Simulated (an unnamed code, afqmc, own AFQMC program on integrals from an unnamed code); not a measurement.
Timings for C2H5Cl2InO: PBE, CCSD(T) and more

C2H5Cl2InO has 11 atoms, and is taken here as neutral and with spin multiplicity 1. A run at the CCSD(T)/def2-TZVPP level (297 basis functions) finished in 4.2 s in the unnamed code, on one NVIDIA H100 GPU and 1 thread of an AMD EPYC 7R13 (Zen 3).

Neighbour distances include: In–Cl 2.32 to 2.34 Å, In–O 1.98 Å, C–O 1.41 Å, C–C 1.52 Å. Single points, run with the unnamed code. Settings: core potential. Each one ran with one NVIDIA H100 GPU and 1 thread of an AMD EPYC 7R13 (Zen 3).

Method   Basis                       Energy (hartree)  Correlation energy (hartree)  Wall time  Notes
PBE      def2-TZVP (247 functions)   −1264.61763       –                             2.2 s      unrestricted
r²SCAN   def2-TZVP (247 functions)   −1265.10859       –                             3.0 s      unrestricted
HF       def2-SVP (129 functions)    −1261.42294       –                             1.4 s      unrestricted
B3LYP    def2-TZVP (247 functions)   −1265.28034       –                             2.8 s      unrestricted
PBE0     def2-TZVP (247 functions)   −1264.70082       –                             2.5 s      unrestricted
ωB97M-V  def2-TZVP (247 functions)   −1265.01930       –                             5.0 s      unrestricted
B2PLYP   def2-TZVP (247 functions)   −1264.51423       –                             3.5 s      22 frozen orbitals; unrestricted
MP2      def2-QZVPP (543 functions)  −1263.07637       −1.11595                      4.5 s      22 frozen orbitals
CCSD(T)  def2-TZVPP (297 functions)  −1263.05471       −1.12881                      4.2 s      22 frozen orbitals

No ratio to PBE/def2-TZVP is drawn for the higher levels, because of different settings or searches for a lower state.

The geometry is the same as above. Single point, computed with afqmc (an in-house AFQMC program). Settings: def2-SVP (129 functions); 36 correlated electrons; integrals made beforehand. AFQMC/HF (phaseless, with the HF trial state; statistical error 1.73 millihartree) result: energy −1262.30151 hartree.

Another geometry was used too. Neighbour distances include: In–Cl 2.29 to 2.31 Å, In–O 1.96 Å, C–O 1.41 Å, C–C 1.51 Å. Single points, run with the unnamed code. Settings: def2-TZVPP (297 functions); core potential. Hardware for each run: 4 threads of an Arm Neoverse V2.

Method     Energy (hartree)  Correlation energy (hartree)  HOMO–LUMO gap (eV)  Wall time  Notes
revPBE-D4  −1265.03895       –                             3.47                2.9 s
RPA@PBE    −1263.78866       −1.94779                      –                   8.5 s      17 frozen orbitals

On like hardware and at like settings, RPA@PBE took about 2.9 times as long as revPBE-D4.

The CCSD(T)/def2-TZVPP run was launched with:
    dft run in.yaml --threads 1 --pin off --events-out ev --progress --plain --max-ram 16896MiB --backend cuda --devices 0, --max-vram 18GiB

Times are wall-clock times, each measured once on a shared host, where other jobs can slow it. Other jobs may have used the GPU too. The times of the unnamed code are those of a development build of December 2026. Unless noted, its times include a search for a lower state from other starts. The results hold for the settings shown, and need not be converged.
